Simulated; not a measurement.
# Si2N2 at 2 levels of theory: results, times and hardware

Si2N2 (SMILES [Si-]1=[N+]2[Si-]=[N+]12) has 4 atoms, and is taken here as neutral and with spin multiplicity 1. A run at the r²SCAN-D4/def2-SVP level (64 basis functions) took 0.56 s, on 2 threads of an Intel Xeon 6975P-C (Granite Rapids). Every run below took under ten seconds.

Neighbour distances: Si–N 1.74 Å, N–N 1.60 Å. Single points, run with an electronic-structure code. Hardware for each run: 2 threads of an Intel Xeon 6975P-C (Granite Rapids).

| Method | Basis | Energy (hartree) | HOMO–LUMO gap (eV) | Wall time | Notes |
| --- | --- | --- | --- | --- | --- |
| r²SCAN-D4 | def2-SVP (64 functions) | −688.00167 | 2.00 | 0.56 s | no search from other starts |
| HF | STO-3G (28 functions) | −678.58690 | – | 0.10 s |  |

No ratio is drawn from the two times, since the runs differ in settings.

The r²SCAN-D4/def2-SVP run was launched with `dft run input.yaml --threads 2 --pin off --max-ram 4350MiB --events-out events.jsonl --progress --plain --runs-dir runs`.

Times are wall-clock times, each measured once on a host shared with other jobs, which makes it rough. The program was a development build of December 2026, and later builds may differ in speed. Unless noted, its times include a search for a lower state from other starts. Results belong to these settings; their convergence is not shown here.
